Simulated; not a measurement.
Timings for SiCl3F: MP2 and CCSD(T)

SiCl3F (SMILES F[Si](Cl)Cl.[Cl]) has 5 atoms, and is taken here as neutral and with spin multiplicity 3, which need not be its ground state. A run at the CCSD(T)/def2-SVP level (86 basis functions) finished in 14 s, on 2 threads of an Arm Neoverse V2. Every run below took under a minute.

Neighbour distances: Si–Cl 2.07 to 2.14 Å, Si–F 1.61 Å. No bond of normal length joins SiCl2F and Cl, which come within 2.67 Å. Single points, run with an electronic-structure code. Settings: unrestricted. Each one ran with 2 threads of an Arm Neoverse V2.

Method   Basis                       Energy (hartree)  Correlation energy (hartree)  Wall time  Notes
MP2      def2-TZVPP (199 functions)  −1767.93358       −0.89596                      17 s       21 frozen orbitals
CCSD(T)  def2-SVP (86 functions)     −1767.02703       −0.70251                      14 s       21 frozen orbitals

No cost ratio is given, since the runs differ in settings.

The CCSD(T)/def2-SVP run was launched with:
    dft run input.yaml --threads 2 --pin off --max-ram 5220MiB --events-out events.jsonl --progress --plain --runs-dir runs

Times are wall-clock times, each measured once on a shared host, where other jobs can slow it. The times of the program are those of a development build of December 2026. Unless noted, its times include a search for a lower state from other starts. The results hold for the settings shown, and need not be converged.
